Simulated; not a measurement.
# LiGe: results and run times by method

The system is a crystal of composition LiGe. A run at the r²SCAN level (4 atoms, 12×12×8 k mesh) took 60 s, on 1 thread of an Intel Xeon 6975P-C (Granite Rapids). Every run below took under five minutes.

Cell: 4 atoms, space group P-3m1, edges of 3.994, 3.994 and 5.420 Å, angles of 90°, 90° and 120°, 18.72 Å³ per atom. Single points with forces, stress, bands on a path, DOS, Bader charges, populations and fields on a grid, run with an electronic-structure code. Settings: a 12×12×8 k mesh; no spin polarisation. Each one ran with 1 thread of an Intel Xeon 6975P-C (Granite Rapids).

| Method | Basis | Gap (eV) | Pressure (GPa) | Largest force (eV/Å) | Wall time |
| --- | --- | --- | --- | --- | --- |
| PBE | PAW, 420 eV | none | 0.0 | 0.003 | 46 s |
| r²SCAN | PAW, 500 eV | none | −1.1 | 0.193 | 60 s |

No cost ratio is given, since the runs differ in settings.

The r²SCAN run was launched with `dft run input.yaml --threads 1 --pin off --max-ram 3072MiB --backend cpu --events-out ev --progress --plain --runs-dir out`.

Each time is the wall time of a single run on a shared host, where other jobs can slow it. The program was a development build of December 2026, and later builds may differ in speed. The results hold for the settings shown, and need not be converged.
